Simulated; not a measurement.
# Timings for HfTiO4: PBE, HSE06 and more

The system is a crystal of composition HfTiO4. A run at the HSE06 level (6 atoms, 4×4×4 k mesh) needed 27 s, on one NVIDIA H100 GPU and 2 threads of an AMD EPYC 7R13 (Zen 3). Every run below took under a minute.

Cell: 6 atoms, space group P-4m2, edges of 3.479, 3.479 and 5.190 Å, angles of 90°, 10.47 Å³ per atom. Single points with forces, stress and bands on a path, computed with an electronic-structure code. Settings: no spin polarisation.

| Method | Basis | k mesh | Gap (eV) | Pressure (GPa) | Largest force (eV/Å) | Wall time | Hardware | Notes |
| --- | --- | --- | --- | --- | --- | --- | --- | --- |
| PBE | PAW, 420 eV | 8×8×6 | 2.43 | 5.9 | 0.149 | 7.4 s | 2 threads, AMD EPYC 7R13 (Zen 3) |  |
| r²SCAN | PAW, 500 eV | 8×8×6 | 2.81 | 0.0 | 0.001 | 14 s | 2 threads, AMD EPYC 7R13 (Zen 3) | also fields on a grid |
| HSE06 | PAW, 420 eV | 4×4×4 | 3.96 | −1.5 | 0.138 | 27 s | 1 × NVIDIA H100 + 2 threads, AMD EPYC 7R13 (Zen 3) | also fields on a grid |
| PBE0 | PAW, 420 eV | 4×4×4 | 4.71 | −1.5 | 0.146 | 25 s | 1 × NVIDIA H100 + 2 threads, AMD EPYC 7R13 (Zen 3) |  |

No ratio to PBE is drawn for r²SCAN, HSE06 or PBE0, since the runs differ in hardware or settings.

Starting cell: 6 atoms, space group P-4m2, edges of 3.505, 3.505 and 5.266 Å, angles of 90°, 10.78 Å³ per atom. Relaxations of cell and atoms, run with an electronic-structure code. Further output: fields on a grid. Settings: a 6×6×4 k mesh; no spin polarisation. Each one ran with 4 threads of an Arm Neoverse V2.

| Method | Basis | Relaxed volume (Å³/atom) | Gap (eV) | Wall time |
| --- | --- | --- | --- | --- |
| PBEsol | PAW, 420 eV | 10.32 | 2.40 | 14 s |
| r²SCAN | PAW, 500 eV | 10.47 | 2.81 | 24 s |

No ratio is drawn from the two times, since the runs differ in settings.

The r²SCAN (relaxation) run was launched with `dft run input.yaml --threads 4 --pin off --max-ram 6451MiB --backend cpu --events-out ev --progress --plain --runs-dir out`.

Times are wall-clock times, each measured once on a host shared with other jobs, which makes it rough. Other jobs may have used the GPU too. The program was a development build of December 2026, and later builds may differ in speed. Gaps are read on the k mesh, which can miss the band edges. The results hold for the settings shown, and need not be converged.
